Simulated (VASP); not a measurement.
# How long does r²SCAN take for CdH2O2?

The system is a crystal of composition CdH2O2. A relaxation of cell and atoms at the r²SCAN level (5 atoms, 7×7×5 k mesh) took 53 min in VASP, with 1 MPI rank on an Intel Xeon.

Starting cell: 5 atoms, space group P3m1, edges of 3.840, 3.840 and 4.441 Å, angles of 90°, 90° and 120°, 11.34 Å³ per atom. Relaxations of cell and atoms, run with VASP 6.6.1. Settings: a 7×7×5 k mesh; no spin polarisation.

| Method | Basis | Relaxed volume (Å³/atom) | Gap (eV) | Wall time | Hardware |
| --- | --- | --- | --- | --- | --- |
| PBEsol | PAW (Cd, H, O), 600 eV | 10.54 | 1.19 | 8.7 min | 1 MPI rank, AMD EPYC (Zen 5) |
| r²SCAN | PAW (Cd, H, O), 660 eV | 10.59 | 1.79 | 53 min | 1 MPI rank, Intel Xeon |

No cost ratio is given, since the runs differ in hardware and settings. The time of r²SCAN includes a first relaxation with PBE, which took 14 min.

Each step of the r²SCAN run was launched with `mpirun -np 1 vasp_std > vasp.out`.

Times are wall-clock times, each measured once on a host shared with other jobs, which makes it rough. Gaps are read on the k mesh, which can miss the band edges. Results belong to these settings; their convergence is not shown here.
